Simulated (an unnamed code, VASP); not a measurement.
# What r²SCAN cost for Tl3PS4

The system is a crystal of composition Tl3PS4. A relaxation of cell and atoms at the r²SCAN+rVV10 level (8 atoms, 6×6×6 k mesh) needed 2.5 min in the unnamed code, on 4 threads of an Arm Neoverse V1.

Starting cell: 8 atoms, space group I-42m, edges of 7.677 Å, angles of 129.7°, 129.7° and 73.9°, 32.66 Å³ per atom. Relaxation of cell and atoms, run with the unnamed code. Further output: fields on a grid. Settings: plane waves to 500 eV with PAW; a 6×6×6 k mesh; no spin polarisation. r²SCAN+rVV10 took 2.5 min on 4 threads of an Arm Neoverse V1. Result: relaxed volume 33.04 Å³/atom, gap 0.33 eV.

The cell is the same as at the start above. Single point with forces and stress, run with VASP 6.6.1. Settings: plane waves to 500 eV with PAW (P, S, Tl_d); a 6×6×6 k mesh; no spin polarisation; PBEsol. Result: gap 0.14 eV, pressure −0.1 GPa, largest force 0.044 eV/Å.

The r²SCAN+rVV10 run was launched with `dft run input.yaml --threads 4 --pin off --max-ram 4608MiB --backend cpu --events-out ev --progress --plain --runs-dir out`.

Times are wall-clock times, each measured once on a shared host, where other jobs can slow it. The unnamed code was a development build of December 2026, and later builds may differ in speed. Gaps are read on the k mesh, which can miss the band edges. Results belong to these settings; their convergence is not shown here.
